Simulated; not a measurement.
# BeGe24 at 2 levels of theory: results, times and hardware

The system is a supercell of composition BeGe24 with a charge of +2 per cell. A run at the HSE06 level (25 atoms, 1×1×1 shifted k mesh) needed 10 s, on one NVIDIA H100 GPU and 4 threads of an AMD EPYC 7R13 (Zen 3). Every run below took under a minute.

Cell: 25 atoms, edges of 8.026, 8.026 and 12.040 Å, angles of 60°, 21.94 Å³ per atom. Single point with forces, populations and analysis of states, run with an electronic-structure code. Settings: plane waves to 420 eV with PAW; a 1×1×1 shifted k mesh; no spin polarisation; symmetry off. HSE06 took 10 s on one NVIDIA H100 GPU and 4 threads of an AMD EPYC 7R13 (Zen 3). Result: largest force 0.203 eV/Å.

At one k point in this cell, the results of HSE06 may be off.

Starting cell: 25 atoms, edges of 8.026, 8.026 and 12.040 Å, angles of 60°, 21.94 Å³ per atom. Its atoms' positions may differ from those above. Relaxation of the atoms, computed with an electronic-structure code. Further output: populations. Settings: plane waves to 420 eV with PAW; a 1×1×1 shifted k mesh; no spin polarisation; symmetry off. PBEsol took 6.9 s on one NVIDIA H100 GPU and 4 threads of an AMD EPYC 7R13 (Zen 3). Result: gap 0.78 eV.

The HSE06 run was launched with `dft run in.yaml --threads 4 --pin off --max-ram 42750MiB --runs-dir r --events-out ev --progress --plain --backend cuda --devices 0, --max-vram 37GiB`.

Each time is the wall time of a single run on a host shared with other jobs, which makes it rough. Other jobs may have used the GPU too. The times of the program are those of a development build of December 2026. Gaps lie between the cell's highest filled and lowest empty level on the k mesh. The 1×1×1 mesh is coarse, and a denser one would cost more. The results hold for the settings shown, and need not be converged.
